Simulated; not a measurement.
BAsH2 at 10 levels of theory: results, times and hardware

BAsH2 has 4 atoms, and is taken here with a charge of +1 and with spin multiplicity 2. A run at the CCSD(T)/def2-QZVPP level (206 basis functions) took 36 min, on 1 thread of an Intel Xeon 6975P-C (Granite Rapids).

Neighbour distances: B–As 2.01 Å, As–H 1.50 Å. Single points, computed with an electronic-structure code.

Method   Basis                       Energy (hartree)  Correlation energy (hartree)  Wall time  Hardware                                            Notes
BLYP     def2-QZVPP (206 functions)  −2261.53528       –                             28 s       1 thread, Intel Xeon 6975P-C (Granite Rapids)       unrestricted
PBE      def2-QZVPP (206 functions)  −2261.11347       –                             17 s       1 thread, Intel Xeon 6975P-C (Granite Rapids)       unrestricted
B97M-V   def2-QZVPP (206 functions)  −2261.08841       –                             71 s       1 thread, Intel Xeon 6975P-C (Granite Rapids)       unrestricted
r²SCAN   def2-QZVPP (206 functions)  −2261.46593       –                             28 s       1 thread, Intel Xeon 6975P-C (Granite Rapids)       unrestricted
HF       def2-QZVPP (206 functions)  −2259.66592       –                             35 s       1 thread, Intel Xeon 6975P-C (Granite Rapids)       unrestricted
B3LYP    def2-QZVPP (206 functions)  −2261.53690       –                             14 s       1 thread, Intel Xeon 6975P-C (Granite Rapids)       unrestricted
PBE0     def2-QZVPP (206 functions)  −2261.17838       –                             8.0 s      1 thread, Intel Xeon 6975P-C (Granite Rapids)       unrestricted
ωB97M-V  def2-QZVPP (206 functions)  −2261.34107       –                             52 s       1 thread, Intel Xeon 6975P-C (Granite Rapids)       unrestricted
B2PLYP   def2-QZVPP (206 functions)  −2261.04765       –                             42 s       1 thread, Intel Xeon 6975P-C (Granite Rapids)       15 frozen orbitals; unrestricted
CCSD(T)  def2-TZVPP (107 functions)  −2259.83523       −0.23316                      8.0 s      1 × NVIDIA H100 + 2 threads, AMD EPYC 7R13 (Zen 3)  15 frozen orbitals; restricted open-shell
CCSD(T)  def2-QZVPP (206 functions)  −2259.89205       −0.24410                      36 min     1 thread, Intel Xeon 6975P-C (Granite Rapids)       15 frozen orbitals; restricted open-shell

No ratio to PBE/def2-QZVPP is drawn for the higher levels, because of different hardware or settings or searches for a lower state. ⟨S²⟩ of the unrestricted determinant reaches 1.42, against 0.75 for a pure spin state.

The CCSD(T)/def2-QZVPP run was launched with:
    dft run in.yaml --threads 1 --pin off --events-out ev --progress --plain --max-ram 2393MiB

Each time is the wall time of a single run on a host shared with other jobs, which makes it rough. Other jobs may have used the GPU too. The program was a development build of December 2026, and later builds may differ in speed. Unless noted, its times include a search for a lower state from other starts. Results belong to these settings; their convergence is not shown here.
